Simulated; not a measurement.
# CuSn5 at 3 levels of theory: results, times and hardware

CuSn5 has 6 atoms, and is taken here with a charge of +1 and with spin multiplicity 3, which need not be its ground state. A run at the PBE0-D4/def2-TZVP level (295 basis functions) needed 44 s, on 4 threads of an Arm Neoverse V1. Every run below took under a minute.

Neighbour distances: Sn–Sn 2.83 to 3.20 Å, Cu–Sn 2.53 to 2.66 Å. Single points, run with an electronic-structure code. Settings: def2-TZVP (295 functions); unrestricted; no search from other starts; core potential. Hardware for each run: 4 threads of an Arm Neoverse V1.
- PBE-D4 (started from an earlier run): 27 s; energy −2711.80444 hartree
- r²SCAN-D4 (started from an earlier run): 51 s; energy −2712.41189 hartree
- PBE0-D4: 44 s; energy −2711.81269 hartree

No ratio to PBE-D4 is drawn for r²SCAN-D4 or PBE0-D4, because of different settings or a start from an earlier run.

The PBE0-D4 run was launched with `dft run in.yaml --threads 4 --pin off --events-out ev --progress --plain --max-ram 6963MiB`.

Times are wall-clock times, each measured once on a shared host, where other jobs can slow it. The times of the program are those of a development build of December 2026. The results hold for the settings shown, and need not be converged.
